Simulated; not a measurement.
# SnGe5 at 2 levels of theory: results, times and hardware

SnGe5 has 6 atoms, and is taken here with a charge of −1 and with spin multiplicity 2. A run at the PBE0-D4/def2-SVP level (186 basis functions) finished in 26 s, on 4 threads of an Intel Xeon at 2.5 GHz, building on an earlier run.

Neighbour distances: Sn–Ge 2.75 to 2.96 Å, Ge–Ge 2.57 to 2.72 Å. Single points, run with an electronic-structure code. Settings: def2-SVP (186 functions); unrestricted; no search from other starts; core potential; started from an earlier run. Hardware for each run: 4 threads of an Intel Xeon at 2.5 GHz.
- PBE-D4: 10 s; energy −10596.71122 hartree
- PBE0-D4: 26 s; energy −10596.96319 hartree

No ratio is drawn from the two times, because of a start from an earlier run.

The PBE0-D4 run was launched with `dft run in.yaml --threads 4 --pin off --events-out ev --progress --plain --max-ram 4787MiB`.

Times are wall-clock times, each measured once on a host shared with other jobs, which makes it rough. The program was a development build of December 2026, and later builds may differ in speed. The results hold for the settings shown, and need not be converged.
